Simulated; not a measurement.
# C2H7GaMg at 2 levels of theory: results, times and hardware

C2H7GaMg (SMILES [CH3][Ga]([CH3])[MgH]) has 11 atoms, and is taken here as neutral and with spin multiplicity 3, which need not be its ground state. A run at the PBE0/def2-TZVPD level (226 basis functions) took 20 s, on 2 threads of an Intel Xeon at 2.7 GHz.

Neighbour distances: Mg–Ga 2.67 Å, Ga–C 1.99 Å, Mg–H 1.72 Å, C–H 1.10 to 1.11 Å. Single point, run with an electronic-structure code. Settings: def2-TZVPD (226 functions); unrestricted. PBE0 took 20 s on 2 threads of an Intel Xeon at 2.7 GHz. Result: energy −2204.82739 hartree.

Another geometry was used too. Neighbour distances: Mg–Ga 2.56 Å, Ga–C 2.08 Å, Mg–H 1.69 Å, C–H 1.10 Å. Single point, run with an electronic-structure code. Settings: def2-SVP (113 functions); unrestricted; no search from other starts. r²SCAN-D4 took 4.2 s on 2 threads of an Intel Xeon at 2.7 GHz. Result: energy −2204.79458 hartree.

The PBE0/def2-TZVPD run was launched with `dft run input.yaml --threads 2 --pin off --max-ram 4350MiB --events-out events.jsonl --progress --plain --runs-dir runs`.

Each time is the wall time of a single run on a host shared with other jobs, which makes it rough. The program was a development build of December 2026, and later builds may differ in speed. Unless noted, its times include a search for a lower state from other starts. Results belong to these settings; their convergence is not shown here.
